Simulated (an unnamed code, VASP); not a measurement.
# LuCoGe2: results and run times by method

The system is a crystal of composition LuCoGe2. A relaxation of cell and atoms at the r²SCAN level (8 atoms, 8×8×8 k mesh) needed 3.6 min in the unnamed code, on 8 threads of an Arm Neoverse V2.

Starting cell: 8 atoms, space group Cmcm, edges of 8.539, 8.539 and 4.049 Å, angles of 90°, 90° and 151.7°, 17.51 Å³ per atom. Relaxation of cell and atoms, computed with the unnamed code. Settings: plane waves to 500 eV with PAW; an 8×8×8 k mesh; no spin polarisation. r²SCAN took 3.6 min on 8 threads of an Arm Neoverse V2. Result: relaxed volume 16.89 Å³/atom, no gap.

Another cell: 8 atoms, space group Cmcm, edges of 8.524, 8.524 and 4.042 Å, angles of 90°, 90° and 152.7°, 16.82 Å³ per atom. Single point with forces, stress and populations, computed with VASP 6.6.1. Settings: plane waves to 600 eV with PAW (Co_sv, Ge_d, Lu_3); a 5×5×5 k mesh; spin-polarised; LDA. Result: no gap, pressure −5.5 GPa, largest force 0.064 eV/Å.

The r²SCAN run was launched with `dft run input.yaml --threads 8 --pin off --max-ram 14336MiB --backend cpu --events-out ev --progress --plain --runs-dir out`.

Times are wall-clock times, each measured once on a host shared with other jobs, which makes it rough. The times of the unnamed code are those of a development build of December 2026. Some runs may not have reached the lowest state. The results hold for the settings shown, and need not be converged.
